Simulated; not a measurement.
# Be31NbS31: results and run times by method

The system is a supercell of composition Be31NbS31. A run at the HSE06 level (63 atoms, 1×1×1 shifted k mesh) needed 45 s, on one NVIDIA GB300 GPU and 8 threads of an Arm Neoverse V2.

Cell: 63 atoms, edges of 9.676 Å, angles of 90°, 14.38 Å³ per atom. Single point with forces, populations and analysis of states, computed with an electronic-structure code. Settings: plane waves to 420 eV with PAW; a 1×1×1 shifted k mesh; spin-polarised; symmetry off. HSE06 took 45 s on one NVIDIA GB300 GPU and 8 threads of an Arm Neoverse V2. Result: largest force 0.306 eV/Å.

At one k point in this cell, the results of HSE06 may be off.

Starting cell: 63 atoms, edges of 9.676 Å, angles of 90°, 14.38 Å³ per atom. Its atoms' positions may differ from those above. Relaxation of the atoms, run with an electronic-structure code. Further output: populations. Settings: plane waves to 420 eV with PAW; a 1×1×1 shifted k mesh; spin-polarised; symmetry off. PBEsol took 15 s on one NVIDIA GB300 GPU and 8 threads of an Arm Neoverse V2. Result: gap 0.20 eV, net moment 1.00 μB.

The HSE06 run was launched with `dft run in.yaml --threads 8 --pin off --max-ram 118750MiB --runs-dir r --events-out ev --progress --plain --backend cuda --devices 0,`.

Times are wall-clock times, each measured once on a shared host, where other jobs can slow it. Other jobs may have used the GPU too. The times of the program are those of a development build of December 2026. With spin, its times can include a search for a lower state. Gaps lie between the cell's highest filled and lowest empty level on the k mesh. Results belong to these settings; their convergence is not shown here.
